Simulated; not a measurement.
# What PBE and PBE0 cost for In6P7H20

In6P7H20 has 33 atoms, and is taken here with a charge of +1 and with spin multiplicity 3, which need not be its ground state. A run at the PBE0-D4/def2-TZVP level (679 basis functions) needed 36 s, on one NVIDIA H100 GPU and 2 threads of an AMD EPYC 7R13 (Zen 3). Every run below took under a minute.

Neighbour distances: In–P 2.54 to 2.69 Å, In–H 1.72 to 1.74 Å, P–H 1.43 Å. Single points, computed with an electronic-structure code. Settings: def2-TZVP (679 functions); unrestricted; no search from other starts; density fitting; core potential. Each one ran with one NVIDIA H100 GPU and 2 threads of an AMD EPYC 7R13 (Zen 3).

| Method | Energy (hartree) | Wall time | Notes |
| --- | --- | --- | --- |
| PBE-D4 | −3541.14067 | 26 s | started from an earlier run |
| PBE0-D4 | −3541.34701 | 36 s |  |

No cost ratio is given, since the runs differ in settings. A busy host probably lengthened the runs of PBE-D4 and PBE0-D4.

The PBE0-D4 run was launched with `dft run in.yaml --threads 2 --pin off --events-out ev --progress --plain --max-ram 32768MiB --backend cuda --devices 0, --max-vram 18GiB`.

Times are wall-clock times, each measured once on a shared host, where other jobs can slow it. Other jobs may have used the GPU too. The times of the program are those of a development build of December 2026. The results hold for the settings shown, and need not be converged.
